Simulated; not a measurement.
How long does r²SCAN take for Si2H2OCl?

Si2H2OCl (SMILES Cl.[Si]O[SiH]) has 6 atoms, and is taken here as neutral and with spin multiplicity 2. A run at the r²SCAN-D4/def2-SVP level (78 basis functions) needed 11 s, on 1 thread of an Intel Xeon at 2.5 GHz (Skylake/Cascade Lake).

Neighbour distances: Si–O 1.63 to 1.67 Å, Cl–H 1.31 Å, Si–H 1.50 Å. No bond of normal length joins HCl and Si2HO, which come within 1.71 Å. Single points, run with an electronic-structure code. Settings: unrestricted. Each one ran with 1 thread of an Intel Xeon at 2.5 GHz (Skylake/Cascade Lake).

Method     Basis                    Energy (hartree)  Wall time  Notes
r²SCAN-D4  def2-SVP (78 functions)  −1115.04568       11 s       no search from other starts
HF         STO-3G (34 functions)    −1100.69311       3.9 s

No cost ratio is given, since the runs differ in settings.

The r²SCAN-D4/def2-SVP run was launched with:
    dft run input.yaml --threads 1 --pin off --max-ram 2610MiB --events-out events.jsonl --progress --plain --runs-dir runs

Each time is the wall time of a single run on a shared host, where other jobs can slow it. The times of the program are those of a development build of December 2026. Unless noted, its times include a search for a lower state from other starts. The results hold for the settings shown, and need not be converged.
